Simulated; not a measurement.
# Timings for C5H5NO: r²SCAN, CCSD(T) and more

C5H5NO (SMILES CC(=C=O)CC#N) has 12 atoms, and is taken here as neutral and with spin multiplicity 1. A run at the CCSD(T)/def2-SVP level (123 basis functions) finished in 22 s, on 2 threads of an Intel Xeon at 2.7 GHz. Every run below took under a minute.

Neighbour distances: C–O 1.16 Å, C–N 1.16 Å, C–C 1.32 to 1.51 Å, C–H 1.10 Å. Single points, run with an electronic-structure code. Hardware for each run: 2 threads of an Intel Xeon at 2.7 GHz.

| Method | Basis | Energy (hartree) | Correlation energy (hartree) | Wall time | Notes |
| --- | --- | --- | --- | --- | --- |
| MP2 | def2-TZVPP (287 functions) | −322.85276 | −1.20673 | 12 s | 7 frozen orbitals |
| CCSD(T) | def2-SVP (123 functions) | −322.34261 | −1.06765 | 22 s | 7 frozen orbitals |

No cost ratio is given, since the runs differ in settings.

Another geometry was used too. Neighbour distances: C–O 1.17 Å, C–N 1.14 Å, C–C 1.30 to 1.52 Å, C–H 1.09 Å. Single point, run with an electronic-structure code. Settings: def2-SVP (123 functions); no search from other starts. r²SCAN-D4 took 1.8 s on 2 threads of an Intel Xeon at 2.7 GHz. Result: energy −323.03632 hartree.

The CCSD(T)/def2-SVP run was launched with `dft run input.yaml --threads 2 --pin off --max-ram 4350MiB --events-out events.jsonl --progress --plain --runs-dir runs`.

Times are wall-clock times, each measured once on a host shared with other jobs, which makes it rough. The times of the program are those of a development build of December 2026. Unless noted, its times include a search for a lower state from other starts. The results hold for the settings shown, and need not be converged.
